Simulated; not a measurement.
Timings for Cu2CdSe2: PBE and r²SCAN

The system is a crystal of composition Cu2CdSe2. A relaxation of cell and atoms at the r²SCAN level (5 atoms, 12×12×6 k mesh) finished in 4.6 min, on 1 thread of an Arm Neoverse V1. Every run below took under five minutes.

Starting cell: 5 atoms, space group P-3m1, edges of 3.990, 3.990 and 6.878 Å, angles of 90°, 90° and 120°, 18.97 Å³ per atom. Relaxations of cell and atoms, run with an electronic-structure code. Settings: a 12×12×6 k mesh; no spin polarisation.

Method  Basis        Relaxed volume (Å³/atom)  Gap (eV)  Wall time  Hardware
PBE     PAW, 420 eV  19.52                     none      88 s       1 thread, Intel Xeon Platinum 8559C (Emerald Rapids)
r²SCAN  PAW, 500 eV  18.92                     none      4.6 min    1 thread, Arm Neoverse V1

No ratio is drawn from the two times, since the runs differ in hardware and settings.

The r²SCAN run was launched with:
    dft run input.yaml --threads 1 --pin off --max-ram 2560MiB --backend cpu --events-out ev --progress --plain --runs-dir out

Times are wall-clock times, each measured once on a shared host, where other jobs can slow it. The program was a development build of December 2026, and later builds may differ in speed. Results belong to these settings; their convergence is not shown here.
